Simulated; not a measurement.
# Timings for C2H2BeO: r²SCAN, CCSD(T) and more

C2H2BeO (SMILES C#[C][Be][OH]) has 6 atoms, and is taken here as neutral and with spin multiplicity 1. A run at the CCSD(T)/def2-TZVPP level (140 basis functions) took 53 s, on 1 thread of an AMD EPYC (Zen 3). Every run below took under a minute.

Neighbour distances include: C–C 1.23 Å, Be–O 1.40 Å, Be–C 1.63 Å, O–H 0.96 Å. Single points, run with an electronic-structure code. Each run used 1 thread of an AMD EPYC (Zen 3).
- PBE0 (def2-TZVPD, 154 functions; also forces): 9.3 s; energy −167.24991 hartree, HOMO–LUMO gap 7.64 eV, dipole 0.95 D
- CCSD(T) (def2-TZVPP, 140 functions; 3 frozen orbitals): 53 s; energy −167.13312 hartree, correlation energy −0.65122 hartree

No cost ratio is given, since the runs differ in settings.

Another geometry was used too. Neighbour distances include: C–C 1.21 Å, Be–O 1.37 Å, Be–C 1.66 Å, O–H 0.94 Å. Single point, run with an electronic-structure code. Settings: def2-SVP (61 functions); no search from other starts. r²SCAN-D4 took 2.6 s on 1 thread of an AMD EPYC (Zen 3). Result: energy −167.16020 hartree.

The CCSD(T)/def2-TZVPP run was launched with `dft run input.yaml --threads 1 --pin off --max-ram 2610MiB --events-out events.jsonl --progress --plain --runs-dir runs`.

Each time is the wall time of a single run on a shared host, where other jobs can slow it. The program was a development build of December 2026, and later builds may differ in speed. Unless noted, its times include a search for a lower state from other starts. The results hold for the settings shown, and need not be converged.
